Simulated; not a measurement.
# How long does CCSD(T) take for C2H2Na?

C2H2Na has 5 atoms, and is taken here as neutral and with spin multiplicity 2. A run at the CCSD(T)/def2-TZVPP level (122 basis functions) took 30 s, on 2 threads of an Arm Neoverse V1. Every run below took under a minute.

Neighbour distances: C–C 1.20 Å, C–H 1.07 Å. No bond of normal length joins C2H2 and Na, which come within 3.41 Å. Single points, computed with an electronic-structure code. Settings: def2-TZVPP (122 functions); unrestricted. Each run used 2 threads of an Arm Neoverse V1.
- PBE-D4: 2.2 s; energy −239.41750 hartree
- r²SCAN-D4: 4.1 s; energy −239.55325 hartree
- B3LYP-D4: 2.1 s; energy −239.66333 hartree
- PBE0-D4: 2.0 s; energy −239.43649 hartree
- ωB97M-V: 9.0 s; energy −239.58164 hartree
- CCSD(T) (3 frozen orbitals): 30 s; energy −239.21205 hartree, correlation energy −0.50998 hartree

No ratio to PBE-D4 is drawn for the higher levels, because of different settings or searches for a lower state.

The CCSD(T) run was launched with `dft run in.yaml --threads 2 --pin off --events-out ev --progress --plain --max-ram 4352MiB`.

Times are wall-clock times, each measured once on a shared host, where other jobs can slow it. The program was a development build of December 2026, and later builds may differ in speed. Unless noted, its times include a search for a lower state from other starts. The results hold for the settings shown, and need not be converged.
